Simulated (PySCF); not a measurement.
# What CAM-B3LYP and PBE0 cost for C7H12BN

C7H12BN (SMILES CC#C[BH-](CC)[N+]#CC) has 21 atoms, and is taken here as neutral and with spin multiplicity 1. An NMR calculation at the PBE0/pcSseg-1 level (213 basis functions) needed 33 s in PySCF, on 1 thread of an Intel Xeon Platinum 8581C (Emerald Rapids). Every run below took under a minute.

Neighbour distances include: C–N 1.15 Å, C–C 1.22 to 1.52 Å, B–N 1.57 Å, B–C 1.57 to 1.63 Å. NMR calculations, run with PySCF 2.14.0 (with in-house routines). Settings: pcSseg-1 (213 functions); density fitting. Each one ran with 1 thread of an Intel Xeon Platinum 8581C (Emerald Rapids).
- CAM-B3LYP: 41 s; mean C shielding 132.7 ppm, mean H shielding 29.85 ppm, HOMO–LUMO gap 7.94 eV
- PBE0 (also field gradients): 33 s; mean C shielding 134.6 ppm, mean H shielding 29.74 ppm, HOMO–LUMO gap 5.51 eV

No ratio is drawn from the two times, since the runs differ in settings.

Times are wall-clock times, each measured once on a shared host, where other jobs can slow it. The results hold for the settings shown, and need not be converged.
